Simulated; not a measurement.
# What PBE and HSE06 cost for CsSrF3

The system is a crystal of composition CsSrF3. A run at the HSE06 level (5 atoms, 4×4×4 k mesh) needed 20 s, on 4 threads of an Intel Xeon 6975P-C (Granite Rapids). Every run below took under a minute.

Cell: 5 atoms, space group Pm-3m, edges of 4.764 Å, angles of 90°, 21.62 Å³ per atom. Single points with forces and stress, computed with an electronic-structure code. Settings: a 4×4×4 k mesh; no spin polarisation.

| Method | Basis | Gap (eV) | Pressure (GPa) | Wall time | Hardware | Notes |
| --- | --- | --- | --- | --- | --- | --- |
| PBE | PAW, 420 eV | 6.41 | 1.6 | 0.72 s | 4 threads, Arm Neoverse V1 |  |
| r²SCAN | PAW, 500 eV | 7.17 | 0.0 | 2.5 s | 2 threads, Arm Neoverse V2 |  |
| HSE06 | PAW, 420 eV | 8.39 | 0.7 | 20 s | 4 threads, Intel Xeon 6975P-C (Granite Rapids) | also bands on a path and fields on a grid |
| PBE0 | PAW, 420 eV | 9.15 | 0.6 | 21 s | 4 threads, Intel Xeon 6975P-C (Granite Rapids) | also bands on a path and fields on a grid |

No ratio to PBE is drawn for r²SCAN, HSE06 or PBE0, since the runs differ in hardware and settings. The gap is 1.98 eV wider with HSE06 than with PBE.

Starting cell: 5 atoms, space group Pm-3m, edges of 4.824 Å, angles of 90°, 22.46 Å³ per atom. Relaxations of cell and atoms, computed with an electronic-structure code. Settings: a 6×6×6 k mesh; no spin polarisation. Each run used 4 threads of an Intel Xeon 6975P-C (Granite Rapids).

| Method | Basis | Relaxed volume (Å³/atom) | Gap (eV) | Wall time | Notes |
| --- | --- | --- | --- | --- | --- |
| PBEsol | PAW, 420 eV | 21.27 | 6.30 | 3.7 s | also fields on a grid |
| r²SCAN | PAW, 500 eV | 21.62 | 7.17 | 4.4 s |  |

No cost ratio is given, since the runs differ in settings.

The HSE06 run was launched with `dft run input.yaml --threads 4 --pin off --max-ram 5529MiB --backend cpu --events-out ev --progress --plain --runs-dir out`.

Each time is the wall time of a single run on a host shared with other jobs, which makes it rough. The program was a development build of December 2026, and later builds may differ in speed. Gaps are read on the k mesh, which can miss the band edges. The results hold for the settings shown, and need not be converged.
